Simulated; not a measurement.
# The cost of calculations on BCl

BCl has 2 atoms, and is taken here as neutral and with spin multiplicity 5, which need not be its ground state. A run at the CCSD(T)/def2-QZVPP level (127 basis functions) took 4.7 s, on 4 threads of an Arm Neoverse V1.

Neighbour distances: B–Cl 1.70 Å. Single points, computed with an electronic-structure code.

| Method | Basis | Energy (hartree) | Correlation energy (hartree) | Wall time | Hardware | Notes |
| --- | --- | --- | --- | --- | --- | --- |
| PBE | cc-pVDZ (32 functions) | −484.44609 | – | 0.49 s | 1 thread, AMD EPYC 7R13 (Zen 3) | unrestricted |
| r²SCAN | cc-pVDZ (32 functions) | −484.64072 | – | 1.1 s | 1 thread, AMD EPYC 7R13 (Zen 3) | unrestricted |
| HF | cc-pVDZ (32 functions) | −483.88859 | – | 0.18 s | 1 thread, AMD EPYC 7R13 (Zen 3) | unrestricted |
| B3LYP | cc-pVDZ (32 functions) | −484.68658 | – | 0.45 s | 1 thread, AMD EPYC 7R13 (Zen 3) | unrestricted |
| PBE0 | cc-pVDZ (32 functions) | −484.49481 | – | 0.48 s | 1 thread, AMD EPYC 7R13 (Zen 3) | unrestricted |
| ωB97M-V | cc-pVDZ (32 functions) | −484.63058 | – | 1.5 s | 1 thread, AMD EPYC 7R13 (Zen 3) | unrestricted |
| B2PLYP | cc-pVDZ (32 functions) | −484.49774 | – | 0.57 s | 1 thread, AMD EPYC 7R13 (Zen 3) | 6 frozen orbitals; unrestricted |
| MP2 | 6-31G (22 functions) | −483.86275 | −0.03851 | 0.72 s | 1 thread, Arm Neoverse N1 | 6 frozen orbitals; unrestricted; also forces |
| RPA@PBE | cc-pVDZ (32 functions) | −484.14863 | −0.27031 | 0.54 s | 1 thread, AMD EPYC 7R13 (Zen 3) | 6 frozen orbitals; unrestricted |
| FIC-NEVPT4(SD)(4,7) | 6-31G (22 functions) | −483.87219 | – | 1.5 s | 1 thread, Arm Neoverse V2 | frozen core; restricted open-shell |
| CCSD(T) | cc-pVDZ (32 functions) | −484.05454 | −0.16594 | 0.73 s | 1 thread, AMD EPYC 7R13 (Zen 3) | 6 frozen orbitals; unrestricted |
| CCSD(T) | def2-QZVPP (127 functions) | −484.17733 | −0.25395 | 4.7 s | 4 threads, Arm Neoverse V1 | 6 frozen orbitals; unrestricted |
| CCSDT(Q) | cc-pVDZ (32 functions) | −484.05524 | −0.16665 | 4.2 s | 1 thread, AMD EPYC 7R13 (Zen 3) | 6 frozen orbitals; unrestricted |
| CCSDTQ | cc-pVDZ (32 functions) | −484.05526 | −0.16666 | 33 s | 1 × NVIDIA H100 + 2 threads, AMD EPYC 7R13 (Zen 3) | 6 frozen orbitals; unrestricted |
| full CI | 6-31G (22 functions) | −483.87342 | – | 16 s | 1 thread, Arm Neoverse V2 | 6 frozen orbitals; restricted open-shell |

No ratio to PBE/cc-pVDZ is drawn for the higher levels, because of different hardware or settings or searches for a lower state. CCSDTQ/cc-pVDZ lies 0.72 millihartree below CCSD(T)/cc-pVDZ.

The CCSD(T)/def2-QZVPP run was launched with `dft run in.yaml --threads 4 --pin off --events-out ev --progress --plain --max-ram 9574MiB`.

Each time is the wall time of a single run on a shared host, where other jobs can slow it. Other jobs may have used the GPU too. The program was a development build of December 2026, and later builds may differ in speed. Unless noted, its times include a search for a lower state from other starts. Results belong to these settings; their convergence is not shown here.
